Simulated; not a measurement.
# How long does CCSD(T) take for C3H14BNSi2?

C3H14BNSi2 (SMILES BN([SiH2]C)[SiH](C)C) has 21 atoms, and is taken here as neutral and with spin multiplicity 1. A run at the CCSD(T)/def2-TZVPP level (435 basis functions) needed 21 s, on one NVIDIA H100 GPU and 4 threads of an AMD EPYC 7R13 (Zen 3). Every run below took under a minute.

Neighbour distances include: Si–N 1.76 Å, Si–C 1.86 to 1.87 Å, B–N 1.41 Å, Si–H 1.48 to 1.49 Å. Single points, run with an electronic-structure code. Hardware for each run: one NVIDIA H100 GPU and 4 threads of an AMD EPYC 7R13 (Zen 3).

| Method | Basis | Energy (hartree) | Correlation energy (hartree) | HOMO–LUMO gap (eV) | Dipole (D) | Wall time | Notes |
| --- | --- | --- | --- | --- | --- | --- | --- |
| BLYP-D4 | def2-TZVPP (435 functions) | −781.44876 | – | 5.47 | – | 11 s |  |
| revPBE-D4 | def2-TZVPP (435 functions) | −781.39604 | – | 5.51 | – | 7.5 s |  |
| B97M-V | def2-TZVPP (435 functions) | −781.40243 | – | 6.04 | – | 9.0 s |  |
| r²SCAN-D4 | def2-TZVPP (435 functions) | −781.36546 | – | 6.05 | 1.79 | 8.5 s | also forces |
| HSE06-D4 | def2-TZVPP (435 functions) | −781.02669 | – | 6.85 | – | 9.0 s |  |
| PBE0-D4 | def2-TZVPP (435 functions) | −781.05425 | – | 7.63 | – | 9.0 s |  |
| r²SCAN0-D4 | def2-TZVPP (435 functions) | −781.34637 | – | 8.01 | – | 9.0 s |  |
| PBE-QIDH | def2-TZVPP (435 functions) | −780.84812 | – | – | – | 9.0 s | 15 frozen orbitals |
| MP2 | def2-QZVPP (845 functions) | −780.17354 | −1.17202 | – | – | 12 s | 15 frozen orbitals |
| RPA@PBE | def2-TZVPP (435 functions) | −780.81729 | −1.92510 | – | – | 6.0 s | 15 frozen orbitals |
| CCSD(T) | def2-TZVPP (435 functions) | −780.20428 | −1.23109 | – | – | 21 s | 15 frozen orbitals |

No ratio to BLYP-D4/def2-TZVPP is drawn for the higher levels, because of different settings or a GPU on a shared host.

The CCSD(T)/def2-TZVPP run was launched with `dft run in.yaml --threads 4 --pin off --events-out ev --progress --plain --max-ram 66560MiB --backend cuda --devices 0, --max-vram 37GiB`.

Each time is the wall time of a single run on a shared host, where other jobs can slow it. Other jobs may have used the GPU too. The program was a development build of December 2026, and later builds may differ in speed. Unless noted, its times include a search for a lower state from other starts. The results hold for the settings shown, and need not be converged.
